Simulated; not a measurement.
# How long does PBE0 take for CH4FSi2?

CH4FSi2 has 8 atoms, and is taken here with a charge of +1 and with spin multiplicity 3, which need not be its ground state. A run at the PBE0/def2-TZVPD level (199 basis functions) needed 9.3 s, on 2 threads of an Arm Neoverse V1.

Neighbour distances: Si–F 1.81 to 1.91 Å, Si–C 1.86 to 1.90 Å, Si–H 1.48 Å, C–H 1.11 Å. Single points, computed with an electronic-structure code. Settings: unrestricted. Each one ran with 2 threads of an Arm Neoverse V1.

| Method | Basis | Energy (hartree) | Wall time | Notes |
| --- | --- | --- | --- | --- |
| r²SCAN-D4 | def2-SVP (84 functions) | −718.59023 | 2.9 s | no search from other starts |
| PBE0 | def2-TZVPD (199 functions) | −718.68907 | 9.3 s |  |

No ratio is drawn from the two times, since the runs differ in settings.

The PBE0/def2-TZVPD run was launched with `dft run input.yaml --threads 2 --pin off --max-ram 4350MiB --events-out events.jsonl --progress --plain --runs-dir runs`.

Times are wall-clock times, each measured once on a host shared with other jobs, which makes it rough. The program was a development build of December 2026, and later builds may differ in speed. Unless noted, its times include a search for a lower state from other starts. Results belong to these settings; their convergence is not shown here.
